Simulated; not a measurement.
# The cost of calculations on C4H4N2O3

C4H4N2O3 (SMILES COC(=O)c1conn1) has 13 atoms, and is taken here as neutral and with spin multiplicity 1. A run at the r²SCAN-D4/def2-SVP level (146 basis functions) needed 2.0 s, on 4 threads of an Arm Neoverse V1.

Neighbour distances include: N–O 1.38 Å, C–O 1.20 to 1.42 Å, N–N 1.24 Å, C–N 1.36 Å. Single points, run with an electronic-structure code. Each one ran with 4 threads of an Arm Neoverse V1.

| Method | Basis | Energy (hartree) | Wall time | Notes |
| --- | --- | --- | --- | --- |
| r²SCAN-D4 | def2-SVP (146 functions) | −489.32089 | 2.0 s | no search from other starts |
| HF | STO-3G (49 functions) | −480.89172 | 0.22 s |  |

No cost ratio is given, since the runs differ in settings.

The r²SCAN-D4/def2-SVP run was launched with `dft run input.yaml --threads 4 --pin off --max-ram 7830MiB --events-out events.jsonl --progress --plain --runs-dir runs`.

Each time is the wall time of a single run on a host shared with other jobs, which makes it rough. The program was a development build of December 2026, and later builds may differ in speed. Unless noted, its times include a search for a lower state from other starts. Results belong to these settings; their convergence is not shown here.
